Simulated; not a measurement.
# C2H8BO: results and run times by method

C2H8BO (SMILES BC[OH+]C) has 12 atoms, and is taken here with a charge of +1 and with spin multiplicity 1. A run at the r²SCAN-D4/def2-SVP level (96 basis functions) finished in 1.4 s, on 2 threads of an Arm Neoverse V2. Every run below took under ten seconds.

Neighbour distances include: C–O 1.45 to 1.48 Å, B–C 1.57 Å, O–H 0.98 Å, C–H 1.09 to 1.10 Å. Single points, computed with an electronic-structure code. Each one ran with 2 threads of an Arm Neoverse V2.

| Method | Basis | Energy (hartree) | Wall time | Notes |
| --- | --- | --- | --- | --- |
| r²SCAN-D4 | def2-SVP (96 functions) | −180.51276 | 1.4 s | no search from other starts |
| HF | STO-3G (28 functions) | −177.47409 | 0.10 s |  |

No ratio is drawn from the two times, since the runs differ in settings.

The r²SCAN-D4/def2-SVP run was launched with `dft run input.yaml --threads 2 --pin off --max-ram 4350MiB --events-out events.jsonl --progress --plain --runs-dir runs`.

Each time is the wall time of a single run on a host shared with other jobs, which makes it rough. The program was a development build of December 2026, and later builds may differ in speed. Unless noted, its times include a search for a lower state from other starts. Results belong to these settings; their convergence is not shown here.
